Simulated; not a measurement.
CH4GeO at 11 levels of theory: results, times and hardware

CH4GeO has 7 atoms, and is taken here as neutral and with spin multiplicity 1. A run at the CCSD(T)/def2-TZVPP level (166 basis functions) took 20 s, on 4 threads of a virtual AMD Turin.

Neighbour distances include: Ge–O 1.83 Å, Ge–C 1.90 Å, C–O 1.42 Å, Ge–H 1.53 Å. The geometry need not be a minimum. Single points, run with an electronic-structure code. Each one ran with 4 threads of a virtual AMD Turin.

Method     Basis                       Energy (hartree)  Correlation energy (hartree)  HOMO–LUMO gap (eV)  Wall time  Notes
BLYP-D4    def2-TZVPP (166 functions)  −2192.76695       –                             –                   1.0 s
PBE-D4     def2-TZVPP (166 functions)  −2192.29077       –                             –                   0.96 s
B97M-V     def2-TZVPP (166 functions)  −2192.32548       –                             –                   3.6 s
r²SCAN-D4  def2-TZVPP (166 functions)  −2192.66559       –                             –                   1.7 s
B3LYP-D4   def2-TZVPP (166 functions)  −2192.78945       –                             –                   1.5 s
PBE0-D4    def2-TZVPP (166 functions)  −2192.34489       –                             6.55                1.4 s
ωB97M-V    def2-TZVPP (166 functions)  −2192.56854       –                             –                   3.3 s
B2PLYP     def2-TZVPP (166 functions)  −2192.27886       –                             –                   2.2 s      11 frozen orbitals
MP2        def2-QZVPP (323 functions)  −2191.42101       −0.96283                      –                   7.0 s      11 frozen orbitals
RPA@PBE    def2-TZVPP (166 functions)  −2191.41285       −1.05611                      –                   2.3 s      11 frozen orbitals
CCSD(T)    def2-TZVPP (166 functions)  −2191.12130       −0.71114                      –                   20 s       11 frozen orbitals

With matching settings and hardware, B2PLYP/def2-TZVPP took about 2.2 times as long as BLYP-D4/def2-TZVPP, RPA@PBE/def2-TZVPP about 2.2 times and CCSD(T)/def2-TZVPP about 20 times. No ratio to BLYP-D4/def2-TZVPP is drawn for MP2/def2-QZVPP, since the runs differ in settings.

The CCSD(T)/def2-TZVPP run was launched with:
    dft run in.yaml --threads 4 --pin off --events-out ev --progress --plain --max-ram 9574MiB

Each time is the wall time of a single run on a shared host, where other jobs can slow it. The times of the program are those of a development build of December 2026. Unless noted, its times include a search for a lower state from other starts. Results belong to these settings; their convergence is not shown here.
